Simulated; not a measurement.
# The cost of calculations on CH4FO

CH4FO (SMILES [OH2+]CF) has 7 atoms, and is taken here with a charge of +1 and with spin multiplicity 3, which need not be its ground state. A run at the PBE0/def2-TZVPD level (153 basis functions) finished in 17 s, on 1 thread of an Intel Xeon at 2.5 GHz (Skylake/Cascade Lake). Every run below took under a minute.

Neighbour distances: C–F 1.32 Å, C–O 1.55 Å, O–H 0.99 Å, C–H 1.09 Å. Single point, computed with an electronic-structure code. Settings: def2-TZVPD (153 functions); unrestricted. PBE0 took 17 s on 1 thread of an Intel Xeon at 2.5 GHz (Skylake/Cascade Lake). Result: energy −214.79852 hartree.

Another geometry was used too. Neighbour distances: C–F 1.33 Å, C–O 1.46 Å, O–H 0.99 Å, C–H 1.10 Å. Single point, computed with an electronic-structure code. Settings: def2-SVP (62 functions); unrestricted; no search from other starts. r²SCAN-D4 took 5.1 s on 1 thread of an Intel Xeon at 2.5 GHz (Skylake/Cascade Lake). Result: energy −214.63878 hartree.

The PBE0/def2-TZVPD run was launched with `dft run input.yaml --threads 1 --pin off --max-ram 2610MiB --events-out events.jsonl --progress --plain --runs-dir runs`.

Times are wall-clock times, each measured once on a shared host, where other jobs can slow it. The program was a development build of December 2026, and later builds may differ in speed. Unless noted, its times include a search for a lower state from other starts. Results belong to these settings; their convergence is not shown here.
